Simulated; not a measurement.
# How long does CCSD(T) take for C2H7MgN?

C2H7MgN (SMILES C[N](C)[MgH]) has 11 atoms, and is taken here as neutral and with spin multiplicity 3, which need not be its ground state. A run at the CCSD(T)/cc-pVDZ level (95 basis functions) finished in 4.7 min, on 1 thread of an Arm Neoverse V2. Every run below took under five minutes.

Neighbour distances: Mg–N 1.90 Å, C–N 1.44 Å, Mg–H 1.70 Å, C–H 1.10 Å. Single points, computed with an electronic-structure code. Settings: cc-pVDZ (95 functions); unrestricted. Each one ran with 1 thread of an Arm Neoverse V2.

| Method | Energy (hartree) | Correlation energy (hartree) | Wall time | Notes |
| --- | --- | --- | --- | --- |
| PBE | −334.79565 | – | 48 s |  |
| SVWN5 | −332.93251 | – | 23 s |  |
| r²SCAN | −334.99862 | – | 2.1 min |  |
| HF | −333.74223 | – | 25 s |  |
| B3LYP | −335.13096 | – | 53 s |  |
| PBE0 | −334.83631 | – | 51 s |  |
| ωB97M-V | −335.00326 | – | 3.8 min |  |
| B2PLYP | −334.82960 | – | 33 s | 4 frozen orbitals |
| MP2 | −334.21111 | −0.46888 | 48 s | 4 frozen orbitals |
| CCSD(T) | −334.28446 | −0.54223 | 4.7 min | 4 frozen orbitals |

No ratio to PBE is drawn for the higher levels, because of different settings or searches for a lower state. MP2 gives 86 % of the correlation energy of CCSD(T).

The CCSD(T) run was launched with `dft run run.yaml --threads 1 --pin off --max-ram 2610MiB --events-out events.jsonl --progress --plain --runs-dir runs`.

Times are wall-clock times, each measured once on a shared host, where other jobs can slow it. The program was a development build of December 2026, and later builds may differ in speed. Unless noted, its times include a search for a lower state from other starts. The results hold for the settings shown, and need not be converged.
